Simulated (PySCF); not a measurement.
# What BHandHLYP and PBE0 cost for C6H8F2

C6H8F2 (SMILES C=C=CC(F)(F)CC) has 16 atoms, and is taken here as neutral and with spin multiplicity 1. An NMR calculation at the PBE0/pcSseg-1 level (176 basis functions) finished in 18 s in PySCF, on 1 thread of an Arm Neoverse V2. Every run below took under a minute.

Neighbour distances: C–F 1.36 to 1.38 Å, C–C 1.29 to 1.53 Å, C–H 1.08 to 1.09 Å. NMR calculations, computed with PySCF 2.14.0 (with in-house routines). Settings: density fitting. Hardware for each run: 1 thread of an Arm Neoverse V2.

| Method | Basis | Mean C shielding (ppm) | Mean H shielding (ppm) | HOMO–LUMO gap (eV) | Wall time | Notes |
| --- | --- | --- | --- | --- | --- | --- |
| BHandHLYP | ANO-RCC-VDZP (152 functions) | 97.7 | 29.06 | 9.73 | 38 s | also fields on a grid |
| PBE0 | pcSseg-1 (176 functions) | 90.9 | 28.86 | 7.94 | 18 s | also field gradients |

No cost ratio is given, since the runs differ in settings.

Times are wall-clock times, each measured once on a host shared with other jobs, which makes it rough. The results hold for the settings shown, and need not be converged.
